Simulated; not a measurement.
# How long does HSE06 take for Ga3AlAs4?

The system is a crystal of composition Ga3AlAs4. A run at the HSE06 level (8 atoms, 4×4×4 k mesh) took 1.9 min, on 4 threads of an Intel Xeon 6975P-C (Granite Rapids).

Cell: 8 atoms, space group I-42m, edges of 6.945 Å, angles of 131.8°, 131.8° and 70.5°, 22.79 Å³ per atom. Single points with forces, stress and bands on a path, run with an electronic-structure code. Settings: no spin polarisation. Each run used 4 threads of an Intel Xeon 6975P-C (Granite Rapids).

| Method | Basis | k mesh | Gap (eV) | Pressure (GPa) | Largest force (eV/Å) | Wall time |
| --- | --- | --- | --- | --- | --- | --- |
| PBE | PAW, 420 eV | 6×6×6 | 0.83 | 2.5 | 0.052 | 7.3 s |
| r²SCAN | PAW, 500 eV | 6×6×6 | 1.34 | 0.0 | 0.002 | 8.4 s |
| HSE06 | PAW, 420 eV | 4×4×4 | 1.70 | 0.5 | 0.022 | 1.9 min |
| PBE0 | PAW, 420 eV | 4×4×4 | 2.29 | 0.3 | 0.015 | 1.9 min |

No ratio to PBE is drawn for r²SCAN, HSE06 or PBE0, since the runs differ in settings.

Starting cell: 8 atoms, space group I-42m, edges of 7.032 Å, angles of 131.8°, 131.8° and 70.5°, 23.66 Å³ per atom. Relaxation of cell and atoms, run with an electronic-structure code. Settings: plane waves to 500 eV with PAW; a 6×6×6 k mesh; no spin polarisation. r²SCAN took 23 s on 4 threads of an Intel Xeon 6975P-C (Granite Rapids). Result: relaxed volume 22.79 Å³/atom, gap 1.34 eV.

The HSE06 run was launched with `dft run input.yaml --threads 4 --pin off --max-ram 6451MiB --backend cpu --events-out ev --progress --plain --runs-dir out`.

Times are wall-clock times, each measured once on a shared host, where other jobs can slow it. The program was a development build of December 2026, and later builds may differ in speed. Gaps are read on the k mesh, which can miss the band edges. Results belong to these settings; their convergence is not shown here.
